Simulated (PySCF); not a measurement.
# Timings for C5H9NSi: KT3 and PBE0

C5H9NSi (SMILES N#C[SiH]1CCCC1) has 16 atoms, and is taken here as neutral and with spin multiplicity 1. An NMR calculation at the PBE0/pcSseg-1 level (171 basis functions) needed 58 s in PySCF, on 1 thread of an Intel Xeon at 2.5 GHz. Every run below took under five minutes.

Neighbour distances include: Si–C 1.87 to 1.89 Å, C–N 1.16 Å, C–C 1.53 to 1.54 Å, Si–H 1.49 Å. NMR calculations, computed with PySCF 2.14.0 (with in-house routines). Settings: pcSseg-1 (171 functions); density fitting. Each run used 1 thread of an Intel Xeon at 2.5 GHz.
- KT3: 80 s; mean C shielding 141.6 ppm, mean H shielding 29.64 ppm, HOMO–LUMO gap 6.17 eV
- PBE0 (also field gradients): 58 s; mean C shielding 142.0 ppm, mean H shielding 29.63 ppm, HOMO–LUMO gap 8.24 eV

No ratio is drawn from the two times, since the runs differ in settings.

Times are wall-clock times, each measured once on a shared host, where other jobs can slow it. Results belong to these settings; their convergence is not shown here.
